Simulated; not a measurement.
# Timings for C4H2Mg: HF and r²SCAN

C4H2Mg (SMILES [C+]1=C[C]2=[CH][Mg-]12) has 7 atoms, and is taken here as neutral and with spin multiplicity 3, which need not be its ground state. A run at the r²SCAN-D4/def2-SVP level (84 basis functions) needed 5.4 s, on 1 thread of an Intel Xeon 6975P-C (Granite Rapids).

Neighbour distances: Mg–C 2.14 to 2.57 Å, C–C 1.25 to 1.42 Å, C–H 1.07 to 1.09 Å. Single points, run with an electronic-structure code. Settings: unrestricted. Hardware for each run: 1 thread of an Intel Xeon 6975P-C (Granite Rapids).

| Method | Basis | Energy (hartree) | Wall time | Notes |
| --- | --- | --- | --- | --- |
| r²SCAN-D4 | def2-SVP (84 functions) | −353.19287 | 5.4 s | no search from other starts |
| HF | STO-3G (31 functions) | −347.63519 | 0.65 s |  |

No ratio is drawn from the two times, since the runs differ in settings. ⟨S²⟩ of the unrestricted determinant reaches 2.78, against 2.00 for a pure spin state.

The r²SCAN-D4/def2-SVP run was launched with `dft run input.yaml --threads 1 --pin off --max-ram 2610MiB --events-out events.jsonl --progress --plain --runs-dir runs`.

Each time is the wall time of a single run on a host shared with other jobs, which makes it rough. The program was a development build of December 2026, and later builds may differ in speed. Unless noted, its times include a search for a lower state from other starts. The results hold for the settings shown, and need not be converged.
